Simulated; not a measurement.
# The cost of calculations on C5H7BO3

C5H7BO3 (SMILES BC1OC(=O)OC1C=C) has 16 atoms, and is taken here as neutral and with spin multiplicity 1. A run at the CCSD(T)/def2-SVP level (161 basis functions) finished in 2.8 min, on 2 threads of an Arm Neoverse V1. Every run below took under five minutes.

Neighbour distances include: C–O 1.20 to 1.44 Å, C–C 1.34 to 1.56 Å, B–C 1.56 Å, C–H 1.10 to 1.13 Å. Single points, computed with an electronic-structure code. Each run used 2 threads of an Arm Neoverse V1.

| Method | Basis | Energy (hartree) | Correlation energy (hartree) | Wall time | Notes |
| --- | --- | --- | --- | --- | --- |
| MP2 | def2-TZVPP (377 functions) | −444.40877 | −1.58141 | 45 s | 9 frozen orbitals |
| CCSD(T) | def2-SVP (161 functions) | −443.69197 | −1.37973 | 2.8 min | 9 frozen orbitals |

No ratio is drawn from the two times, since the runs differ in settings.

Another geometry was used too. Neighbour distances include: C–O 1.19 to 1.43 Å, C–C 1.32 to 1.57 Å, B–C 1.58 Å, C–H 1.08 to 1.10 Å. Single point, run with an electronic-structure code. Settings: def2-SVP (161 functions); no search from other starts. r²SCAN-D4 took 6.6 s on 2 threads of an Arm Neoverse V1. Result: energy −444.64425 hartree, HOMO–LUMO gap 4.14 eV.

The CCSD(T)/def2-SVP run was launched with `dft run input.yaml --threads 2 --pin off --max-ram 5220MiB --events-out events.jsonl --progress --plain --runs-dir runs`.

Times are wall-clock times, each measured once on a host shared with other jobs, which makes it rough. The times of the program are those of a development build of December 2026. Unless noted, its times include a search for a lower state from other starts. The results hold for the settings shown, and need not be converged.
